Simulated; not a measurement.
# How long does r²SCAN take for Ga3As?

The system is a crystal of composition Ga3As. A run at the r²SCAN level (8 atoms, 6×6×6 k mesh) needed 29 s, on 1 thread of an Intel Xeon 6975P-C (Granite Rapids). Every run below took under a minute.

Starting cell: 8 atoms, space group Cmcm, edges of 6.085, 6.085 and 4.547 Å, angles of 90°, 90° and 114.1°, 19.21 Å³ per atom. Relaxation of cell and atoms, run with an electronic-structure code. Settings: plane waves to 420 eV with PAW; a 3×3×4 k mesh; no spin polarisation. PBE took 43 s on 1 thread of an Intel Xeon 6975P-C (Granite Rapids). Result: relaxed volume 19.34 Å³/atom, no gap.

Another cell: 8 atoms, space group Cmcm, edges of 5.448, 5.448 and 5.295 Å, angles of 90°, 90° and 95.7°, 19.55 Å³ per atom. Single point with forces and stress, computed with an electronic-structure code. Settings: plane waves to 500 eV with PAW; a 6×6×6 k mesh; no spin polarisation. r²SCAN took 29 s on 1 thread of an Intel Xeon 6975P-C (Granite Rapids). Result: no gap, pressure −2.5 GPa, largest force 0.189 eV/Å.

The r²SCAN run was launched with `dft run input.yaml --threads 1 --pin off --max-ram 2560MiB --backend cpu --events-out ev --progress --plain --runs-dir out`.

Times are wall-clock times, each measured once on a host shared with other jobs, which makes it rough. The program was a development build of December 2026, and later builds may differ in speed. Results belong to these settings; their convergence is not shown here.
